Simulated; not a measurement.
# CH6BClGeO at 8 levels of theory: results, times and hardware

CH6BClGeO (SMILES OC[B](Cl)[GeH3]) has 11 atoms, and is taken here as neutral and with spin multiplicity 1. A run at the CCSD(T)/def2-TZVPP level (267 basis functions) finished in 6.3 min, on 4 threads of an Arm Neoverse V1. Every run below took under ten minutes.

Neighbour distances include: B–Ge 2.07 Å, B–Cl 1.75 Å, C–O 1.42 Å, B–C 1.56 Å. Single points, computed with an electronic-structure code. Each one ran with 4 threads of an Arm Neoverse V1.

| Method | Basis | Energy (hartree) | Correlation energy (hartree) | HOMO–LUMO gap (eV) | Dipole (D) | Wall time | Notes |
| --- | --- | --- | --- | --- | --- | --- | --- |
| PBE-D4 | def2-TZVPP (267 functions) | −2678.40197 | – | 3.35 | 0.91 | 3.4 s | also forces |
| r²SCAN-D4 | def2-TZVPP (267 functions) | −2678.96221 | – | 3.92 | 0.91 | 7.0 s | also forces |
| PBE0-D4 | def2-TZVPP (267 functions) | −2678.50733 | – | 5.71 | – | 4.7 s |  |
| ωB97M-V | def2-TZVPP (267 functions) | −2678.87487 | – | 9.95 | 0.97 | 17 s | also forces |
| ωB97X-V | def2-TZVPP (267 functions) | −2678.77985 | – | 10.27 | – | 12 s |  |
| B2PLYP | def2-TZVPP (267 functions) | −2678.46337 | – | – | – | 8.5 s | 17 frozen orbitals |
| MP2 | def2-QZVPP (510 functions) | −2677.20278 | −1.28299 | – | – | 40 s | 17 frozen orbitals |
| CCSD(T) | def2-TZVPP (267 functions) | −2676.90793 | −1.04905 | – | – | 6.3 min | 17 frozen orbitals |

With matching settings and hardware, r²SCAN-D4/def2-TZVPP took about 2.1 times as long as PBE-D4/def2-TZVPP, and ωB97M-V/def2-TZVPP about 5.0 times. No ratio to PBE-D4/def2-TZVPP is drawn for the other higher levels, since the runs differ in settings.

The CCSD(T)/def2-TZVPP run was launched with `dft run in.yaml --threads 4 --pin off --events-out ev --progress --plain --max-ram 10444MiB`.

Each time is the wall time of a single run on a host shared with other jobs, which makes it rough. The times of the program are those of a development build of December 2026. Unless noted, its times include a search for a lower state from other starts. Results belong to these settings; their convergence is not shown here.
